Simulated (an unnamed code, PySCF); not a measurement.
# Timings for C3H4ClF: PBE, CCSD(T) and more

C3H4ClF (SMILES CC(Cl)=CF) has 9 atoms, and is taken here as neutral and with spin multiplicity 1. A run at the CCSD(T)/def2-QZVPP level (418 basis functions) finished in 21 s in the unnamed code, on one NVIDIA H100 GPU and 2 threads of an AMD EPYC 7R13 (Zen 3).

Neighbour distances: C–Cl 1.73 Å, C–F 1.34 Å, C–C 1.32 to 1.48 Å, C–H 1.08 to 1.09 Å. Single points, computed with the unnamed code.

| Method | Basis | Energy (hartree) | Correlation energy (hartree) | HOMO–LUMO gap (eV) | Dipole (D) | Wall time | Hardware | Notes |
| --- | --- | --- | --- | --- | --- | --- | --- | --- |
| PBE-D4 | def2-TZVPP (222 functions) | −676.41496 | – | 5.01 | 0.54 | 2.7 s | 2 threads, AMD EPYC 7R13 (Zen 3) | also forces |
| r²SCAN-D4 | def2-TZVPP (222 functions) | −676.70368 | – | 5.45 | 0.58 | 4.7 s | 2 threads, AMD EPYC 7R13 (Zen 3) | also forces |
| B3LYP-D4 | def2-TZVPP (222 functions) | −676.87441 | – | 6.77 | 0.51 | 5.5 s | 2 threads, AMD EPYC 7R13 (Zen 3) | also forces |
| PBE0-D4 | def2-TZVPP (222 functions) | −676.46165 | – | 7.24 | – | 3.1 s | 2 threads, AMD EPYC 7R13 (Zen 3) |  |
| ωB97M-V | def2-TZVPP (222 functions) | −676.74312 | – | 11.59 | 0.49 | 11 s | 2 threads, AMD EPYC 7R13 (Zen 3) | also forces |
| B2PLYP | def2-TZVPP (222 functions) | −676.55407 | – | – | – | 6.0 s | 2 threads, AMD EPYC 7R13 (Zen 3) | 9 frozen orbitals |
| CCSD(T) | def2-TZVPP (222 functions) | −675.94744 | −1.00644 | – | – | 9.0 s | 1 × NVIDIA H100 + 2 threads, AMD EPYC 7R13 (Zen 3) | 9 frozen orbitals |
| CCSD(T) | def2-QZVPP (418 functions) | −676.04115 | −1.07788 | – | – | 21 s | 1 × NVIDIA H100 + 2 threads, AMD EPYC 7R13 (Zen 3) | 9 frozen orbitals |

With matching settings and hardware, r²SCAN-D4/def2-TZVPP took about 1.8 times as long as PBE-D4/def2-TZVPP, and ωB97M-V/def2-TZVPP about 4.0 times. No ratio to PBE-D4/def2-TZVPP is drawn for some of the others, since the runs differ in hardware or settings.

Another geometry was used too. Neighbour distances: C–Cl 1.72 Å, C–F 1.33 Å, C–C 1.32 to 1.49 Å, C–H 1.08 to 1.09 Å. Single points with forces, run with PySCF 2.14.0. Each one ran with 1 thread of an Intel Xeon at 2.7 GHz.

| Method | Basis | Energy (hartree) | Correlation energy (hartree) | HOMO–LUMO gap (eV) | Dipole (D) | Notes |
| --- | --- | --- | --- | --- | --- | --- |
| TPSS | 6-31G* (82 functions) | −676.76155 | – | 5.49 | 2.41 |  |
| B3LYP | 6-31G* (82 functions) | −676.72609 | – | 7.09 | 2.46 |  |
| MP2 | 3-21G (57 functions) | −671.88131 | −0.43132 | – | – | 9 frozen orbitals |

Neighbour distances at the start: C–Cl 1.73 Å, C–F 1.34 Å, C–C 1.32 to 1.49 Å, C–H 1.08 to 1.09 Å. Geometry optimisation, computed with the unnamed code. Settings: def2-TZVP (185 functions). PBE0-D4 took 11 s on one NVIDIA H100 GPU and 2 threads of an AMD EPYC 7R13 (Zen 3). Result: energy −676.46028 hartree, dipole 2.50 D.

The CCSD(T)/def2-QZVPP run was launched with `dft run in.yaml --threads 2 --pin off --events-out ev --progress --plain --max-ram 32768MiB --backend cuda --devices 0, --max-vram 18GiB`.

Each time is the wall time of a single run on a host shared with other jobs, which makes it rough. Other jobs may have used the GPU too. The times of the unnamed code are those of a development build of December 2026. Unless noted, its times include a search for a lower state from other starts. The results hold for the settings shown, and need not be converged.
